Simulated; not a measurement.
# The cost of calculations on HfSi3O2

The system is a crystal of composition HfSi3O2. A run at the r²SCAN level (6 atoms, 8×8×6 k mesh) finished in 44 s, on 1 thread of an Intel Xeon 6975P-C (Granite Rapids). Every run below took under five minutes.

Cell: 6 atoms, space group Cm, edges of 5.684, 5.684 and 7.059 Å, angles of 126.4°, 126.4° and 41.5°, 19.44 Å³ per atom. Single points with forces and stress, computed with an electronic-structure code. Settings: an 8×8×6 k mesh; no spin polarisation. Each one ran with 1 thread of an Intel Xeon 6975P-C (Granite Rapids).
- PBE (plane waves to 420 eV with PAW; also bands on a path, DOS, Bader charges, populations and fields on a grid): 2.7 min; no gap, pressure 0.0 GPa, largest force 0.009 eV/Å
- r²SCAN (plane waves to 500 eV with PAW): 44 s; gap 0.09 eV, pressure −2.3 GPa, largest force 0.331 eV/Å

No cost ratio is given, since the runs differ in settings.

The r²SCAN run was launched with `dft run input.yaml --threads 1 --pin off --max-ram 2560MiB --backend cpu --events-out ev --progress --plain --runs-dir out`.

Times are wall-clock times, each measured once on a shared host, where other jobs can slow it. The program was a development build of December 2026, and later builds may differ in speed. Gaps are read on the k mesh, which can miss the band edges. Results belong to these settings; their convergence is not shown here.
